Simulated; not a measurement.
# YZr at 2 levels of theory: results, times and hardware

The system is a crystal of composition YZr. A relaxation of cell and atoms at the r²SCAN level (2 atoms, 18×18×10 k mesh) took 3.7 min, on 1 thread of an Arm Neoverse V1.

Starting cell: 2 atoms, space group P-6m2, edges of 3.424, 3.424 and 5.403 Å, angles of 90°, 90° and 120°, 27.42 Å³ per atom. Relaxations of cell and atoms, run with an electronic-structure code. Settings: an 18×18×10 k mesh; no spin polarisation. Each one ran with 1 thread of an Arm Neoverse V1.

| Method | Basis | Relaxed volume (Å³/atom) | Gap (eV) | Wall time | Notes |
| --- | --- | --- | --- | --- | --- |
| PBE | PAW, 420 eV | 27.28 | none | 88 s | also fields on a grid |
| r²SCAN | PAW, 500 eV | 27.53 | none | 3.7 min |  |

No ratio is drawn from the two times, since the runs differ in settings.

The r²SCAN run was launched with `dft run input.yaml --threads 1 --pin off --max-ram 3072MiB --backend cpu --events-out ev --progress --plain --runs-dir out`.

Each time is the wall time of a single run on a host shared with other jobs, which makes it rough. The program was a development build of December 2026, and later builds may differ in speed. Results belong to these settings; their convergence is not shown here.
